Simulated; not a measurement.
# SiPH3O2 at 2 levels of theory: results, times and hardware

SiPH3O2 (SMILES OP1O[SiH2]1) has 7 atoms, and is taken here as neutral and with spin multiplicity 1. A geometry optimisation at the PBE0-D4/def2-TZVP level (154 basis functions) finished in 31 s, on 2 threads of an Arm Neoverse V1. Every run below took under a minute.

Neighbour distances at the start include: Si–P 2.54 Å, P–O 1.63 to 1.65 Å, Si–O 1.85 Å, Si–H 1.55 to 1.68 Å. Geometry optimisation, computed with an electronic-structure code. Settings: def2-TZVP (154 functions). PBE0-D4 took 31 s on 2 threads of an Arm Neoverse V1. Result: energy −782.79243 hartree, dipole 0.96 D.

Neighbour distances at the start include: Si–P 2.63 Å, P–O 1.54 to 1.56 Å, Si–O 1.67 Å, Si–H 1.44 to 1.53 Å. Geometry optimisation, run with an electronic-structure code. Settings: def2-SVP (79 functions). PBE-D4 took 20 s on 2 threads of an Arm Neoverse V1. Result: energy −782.32111 hartree, dipole 1.01 D.

The PBE0-D4/def2-TZVP run was launched with `dft run in.yaml --threads 2 --pin off --events-out ev --progress --plain --max-ram 4352MiB`.

Each time is the wall time of a single run on a shared host, where other jobs can slow it. The times of the program are those of a development build of December 2026. Unless noted, its times include a search for a lower state from other starts. Results belong to these settings; their convergence is not shown here.
